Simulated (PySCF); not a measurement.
# What CAM-B3LYP and PBE0 cost for C3H9BNP

C3H9BNP (SMILES [BH3-][PH+](C)CC#N) has 15 atoms, and is taken here as neutral and with spin multiplicity 1. An NMR calculation at the PBE0/pcSseg-1 level (154 basis functions) needed 14 s in PySCF, on 1 thread of an Arm Neoverse V2. Every run below took under a minute.

Neighbour distances include: C–P 1.85 to 1.90 Å, B–P 2.04 Å, C–N 1.17 Å, C–C 1.49 Å. TDDFT calculation with polarisability, run with PySCF 2.14.0 (with in-house routines). Settings: def2-SVPD (196 functions); density fitting. CAM-B3LYP (5 singlets and 2 triplets) took 28 s on 1 thread of an Arm Neoverse V2. Result: lowest singlet excitation 6.93 eV, HOMO–LUMO gap 9.94 eV.

The geometry is the same as above. NMR calculation with field gradients, computed with PySCF 2.14.0 (with in-house routines). Settings: pcSseg-1 (154 functions); density fitting. PBE0 took 14 s on 1 thread of an Arm Neoverse V2. Result: mean C shielding 128.2 ppm, mean H shielding 28.15 ppm, HOMO–LUMO gap 7.49 eV.

Each time is the wall time of a single run on a host shared with other jobs, which makes it rough. The results hold for the settings shown, and need not be converged.
